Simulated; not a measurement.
# In3AlAs4 at 3 levels of theory: results, times and hardware

The system is a crystal of composition In3AlAs4. A run at the HSE06 level (8 atoms, 4×2×4 k mesh) finished in 3.0 min, on 4 threads of an Arm Neoverse V2. Every run below took under five minutes.

Cell: 8 atoms, space group Pmm2, edges of 4.239, 8.482 and 5.993 Å, angles of 90°, 26.94 Å³ per atom. Single points with forces, stress and bands on a path, run with an electronic-structure code. Settings: no spin polarisation. Hardware for each run: 4 threads of an Arm Neoverse V2.

| Method | Basis | k mesh | Gap (eV) | Pressure (GPa) | Largest force (eV/Å) | Wall time |
| --- | --- | --- | --- | --- | --- | --- |
| PBE | PAW, 420 eV | 6×4×4 | 0.13 | 2.0 | 0.065 | 24 s |
| r²SCAN | PAW, 500 eV | 6×4×4 | 0.60 | 0.0 | 0.006 | 23 s |
| HSE06 | PAW, 420 eV | 4×2×4 | 0.89 | 0.1 | 0.033 | 3.0 min |

No ratio to PBE is drawn for r²SCAN or HSE06, since the runs differ in settings.

Starting cell: 8 atoms, space group Pmm2, edges of 4.287, 8.584 and 6.066 Å, angles of 90°, 27.91 Å³ per atom. Relaxation of cell and atoms, computed with an electronic-structure code. Settings: plane waves to 500 eV with PAW; a 6×4×4 k mesh; no spin polarisation. r²SCAN took 77 s on 4 threads of an Arm Neoverse V2. Result: relaxed volume 26.94 Å³/atom, gap 0.60 eV.

The HSE06 run was launched with `dft run input.yaml --threads 4 --pin off --max-ram 6451MiB --backend cpu --events-out ev --progress --plain --runs-dir out`.

Times are wall-clock times, each measured once on a shared host, where other jobs can slow it. The program was a development build of December 2026, and later builds may differ in speed. Gaps are read on the k mesh, which can miss the band edges. The results hold for the settings shown, and need not be converged.
